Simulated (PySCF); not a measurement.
# What CAM-B3LYP and PBE0 cost for CN2OSe

CN2OSe (SMILES N#N.O=C=[Se]) has 5 atoms, and is taken here as neutral and with spin multiplicity 1. An NMR calculation at the PBE0/pcSseg-2 level (207 basis functions) took 23 s in PySCF, on 1 thread of an Arm Neoverse V2.

Neighbour distances: C–Se 1.71 Å, C–O 1.15 Å, N–N 1.10 Å. No bond of normal length joins COSe and N2, which come within 3.35 Å. TDDFT calculation with polarisability, computed with PySCF 2.14.0 (with in-house routines). Settings: def2-SVPD (124 functions); density fitting. CAM-B3LYP (6 singlets and 2 triplets) took 14 s on 1 thread of an Arm Neoverse V2. Result: lowest singlet excitation 4.81 eV, HOMO–LUMO gap 9.15 eV.

The geometry is the same as above. NMR calculation with field gradients, computed with PySCF 2.14.0 (with in-house routines). Settings: pcSseg-2 (207 functions); density fitting. PBE0 took 23 s on 1 thread of an Arm Neoverse V2. Result: mean C shielding 4.8 ppm, HOMO–LUMO gap 6.88 eV.

Times are wall-clock times, each measured once on a host shared with other jobs, which makes it rough. Results belong to these settings; their convergence is not shown here.
